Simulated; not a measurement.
# Timings for Na3ScTlP3: PBE and r²SCAN

The system is a crystal of composition Na3ScTlP3. A run at the r²SCAN level (8 atoms, 6×6×4 k mesh) took 14 s, on 1 thread of an AMD EPYC 9R45 (Zen 5). Every run below took under five minutes.

Cell: 8 atoms, space group P4mm, edges of 5.033, 5.033 and 8.158 Å, angles of 90°, 25.84 Å³ per atom. Single points with forces and stress, computed with an electronic-structure code. Settings: a 6×6×4 k mesh; no spin polarisation. Each run used 1 thread of an AMD EPYC 9R45 (Zen 5).
- PBE (plane waves to 420 eV with PAW; also bands on a path, DOS, Bader charges, populations and fields on a grid): 70 s; no gap, pressure 0.0 GPa, largest force 0.006 eV/Å
- r²SCAN (plane waves to 500 eV with PAW): 14 s; no gap, pressure −0.4 GPa, largest force 0.207 eV/Å

No ratio is drawn from the two times, since the runs differ in settings.

The r²SCAN run was launched with `dft run input.yaml --threads 1 --pin off --max-ram 2560MiB --backend cpu --events-out ev --progress --plain --runs-dir out`.

Times are wall-clock times, each measured once on a host shared with other jobs, which makes it rough. The times of the program are those of a development build of December 2026. Results belong to these settings; their convergence is not shown here.
